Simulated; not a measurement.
# Timings for C5H4BrClO: r²SCAN, CCSD(T) and more

C5H4BrClO (SMILES C=CC(Cl)=C(Br)C=O) has 12 atoms, and is taken here as neutral and with spin multiplicity 1. A run at the CCSD(T)/def2-SVP level (154 basis functions) took 35 s, on 4 threads of an Intel Xeon Platinum 8488C (Sapphire Rapids).

Neighbour distances include: C–Br 1.90 Å, C–Cl 1.74 Å, C–O 1.21 Å, C–C 1.34 to 1.49 Å. Single points, run with an electronic-structure code. Each one ran with 4 threads of an Intel Xeon Platinum 8488C (Sapphire Rapids).
- MP2 (def2-TZVPP, 332 functions; 20 frozen orbitals): 14 s; energy −3299.98307 hartree, correlation energy −1.48792 hartree
- CCSD(T) (def2-SVP, 154 functions; 20 frozen orbitals): 35 s; energy −3299.00837 hartree, correlation energy −1.29096 hartree

No cost ratio is given, since the runs differ in settings.

Another geometry was used too. Neighbour distances include: C–Br 1.89 Å, C–Cl 1.72 Å, C–O 1.20 Å, C–C 1.33 to 1.46 Å. Single point, run with an electronic-structure code. Settings: def2-SVP (154 functions); no search from other starts. r²SCAN-D4 took 1.4 s on 4 threads of an Intel Xeon Platinum 8488C (Sapphire Rapids). Result: energy −3301.62255 hartree.

The CCSD(T)/def2-SVP run was launched with `dft run input.yaml --threads 4 --pin off --max-ram 7830MiB --events-out events.jsonl --progress --plain --runs-dir runs`.

Times are wall-clock times, each measured once on a shared host, where other jobs can slow it. The program was a development build of December 2026, and later builds may differ in speed. Unless noted, its times include a search for a lower state from other starts. Results belong to these settings; their convergence is not shown here.
